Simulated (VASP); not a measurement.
# How long does HSE06 take for Zn2Te2?

The system is an interface cell of composition Zn2Te2. A run at the HSE06 level (4 atoms, 4×4×2 k mesh) finished in 8.6 min in VASP, with 1 MPI rank on an Intel Xeon 6975P-C (Granite Rapids). Every run below took under ten minutes.

Cell: 4 atoms, edges of 4.289, 4.289 and 6.066 Å, angles of 90°. Single points with forces and stress, computed with VASP 6.6.1. Settings: no spin polarisation. Each run used 1 MPI rank on an Intel Xeon 6975P-C (Granite Rapids).

| Method | Basis | k mesh | Gap (eV) | Wall time |
| --- | --- | --- | --- | --- |
| PBEsol | PAW (Te, Zn), 520 eV | 6×6×4 | 1.24 | 51 s |
| r²SCAN | PAW (Te, Zn), 520 eV | 4×4×2 | 1.91 | 58 s |
| HSE06 | PAW (Te, Zn), 400 eV | 4×4×2 | 2.23 | 8.6 min |

No ratio to PBEsol is drawn for r²SCAN or HSE06, since the runs differ in settings. The times of r²SCAN and HSE06 include a first step with PBE, which took 13 s and 8.7 s.

Each step of the HSE06 run was launched with `mpirun -np 1 vasp_std > vasp.out`.

Times are wall-clock times, each measured once on a shared host, where other jobs can slow it. Gaps lie between the cell's highest filled and lowest empty level on the k mesh. The results hold for the settings shown, and need not be converged.
